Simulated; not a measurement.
The cost of calculations on CH2KLiN

CH2KLiN has 6 atoms, and is taken here with a charge of −1 and with spin multiplicity 1. A run at the r²SCAN-D4/def2-SVPD level (95 basis functions) took 3.6 s, on 1 thread of an Arm Neoverse V1.

Neighbour distances include: K–Li 2.87 Å, C–N 1.17 Å, Li–N 2.30 Å, Li–C 2.09 Å. No bond of normal length joins CHKLiN and H, which come within 1.41 Å. Single points, computed with an electronic-structure code. Each one ran with 1 thread of an Arm Neoverse V1.

Method     Basis                     Energy (hartree)  Wall time  Notes
r²SCAN-D4  def2-SVPD (95 functions)  −701.16122        3.6 s      no search from other starts
HF         STO-3G (30 functions)     −692.41112        0.18 s

No ratio is drawn from the two times, since the runs differ in settings.

The r²SCAN-D4/def2-SVPD run was launched with:
    dft run input.yaml --threads 1 --pin off --max-ram 2610MiB --events-out events.jsonl --progress --plain --runs-dir runs

Each time is the wall time of a single run on a host shared with other jobs, which makes it rough. The program was a development build of December 2026, and later builds may differ in speed. Unless noted, its times include a search for a lower state from other starts. The results hold for the settings shown, and need not be converged.
